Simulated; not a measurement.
# What PBE and CCSD(T) cost for C4H4F2

C4H4F2 has 10 atoms, and is taken here with a charge of +1 and with spin multiplicity 2. A run at the CCSD(T)/cc-pVDZ level (104 basis functions) finished in 6.3 min, on 1 thread of an Arm Neoverse V1. Every run below took under ten minutes.

Neighbour distances: C–F 1.31 Å, C–C 1.33 to 1.44 Å, C–H 1.08 to 1.09 Å. Single points, run with an electronic-structure code. Settings: unrestricted. Each run used 1 thread of an Arm Neoverse V1.

| Method | Basis | Energy (hartree) | Correlation energy (hartree) | Wall time | Notes |
| --- | --- | --- | --- | --- | --- |
| PBE | cc-pVDZ (104 functions) | −353.78124 | – | 16 s |  |
| revPBE | cc-pVDZ (104 functions) | −354.06687 | – | 18 s |  |
| HF | cc-pVDZ (104 functions) | −352.36163 | – | 6.9 s |  |
| B3LYP | 6-31G* (98 functions) | −354.14649 | – | 20 s |  |
| MP2 | cc-pVDZ (104 functions) | −353.21229 | −0.85067 | 8.1 s | 6 frozen orbitals |
| CCSD(T) | cc-pVDZ (104 functions) | −353.28346 | −0.92183 | 6.3 min | 6 frozen orbitals |

No ratio to PBE/cc-pVDZ is drawn for B3LYP/6-31G*, MP2/cc-pVDZ or CCSD(T)/cc-pVDZ, because of different settings or searches for a lower state. MP2/cc-pVDZ gives 92 % of the correlation energy of CCSD(T)/cc-pVDZ.

The CCSD(T)/cc-pVDZ run was launched with `dft run input.yaml --threads 1 --pin off --max-ram 2610MiB --events-out events.jsonl --progress --plain --runs-dir runs`.

Each time is the wall time of a single run on a shared host, where other jobs can slow it. The program was a development build of December 2026, and later builds may differ in speed. Unless noted, its times include a search for a lower state from other starts. The results hold for the settings shown, and need not be converged.
